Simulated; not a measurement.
# CH4AlLiSn: results and run times by method

CH4AlLiSn has 8 atoms, and is taken here as neutral and with spin multiplicity 1. A run at the r²SCAN-D4/def2-SVP level (87 basis functions) took 1.9 s, on 2 threads of an Arm Neoverse V2. Every run below took under ten seconds.

Neighbour distances include: Al–Sn 2.71 Å, Sn–C 2.23 Å, Li–Sn 2.63 Å, Al–C 2.00 Å. Single points, run with an electronic-structure code. Each run used 2 threads of an Arm Neoverse V2.

| Method | Basis | Energy (hartree) | Wall time | Notes |
| --- | --- | --- | --- | --- |
| r²SCAN-D4 | def2-SVP (87 functions) | −504.61192 | 1.9 s | no search from other starts; core potential |
| HF | STO-3G (50 functions) | −6249.30043 | 0.46 s |  |

No ratio is drawn from the two times, since the runs differ in settings.

The r²SCAN-D4/def2-SVP run was launched with `dft run input.yaml --threads 2 --pin off --max-ram 4350MiB --events-out events.jsonl --progress --plain --runs-dir runs`.

Each time is the wall time of a single run on a host shared with other jobs, which makes it rough. The program was a development build of December 2026, and later builds may differ in speed. Unless noted, its times include a search for a lower state from other starts. The results hold for the settings shown, and need not be converged.
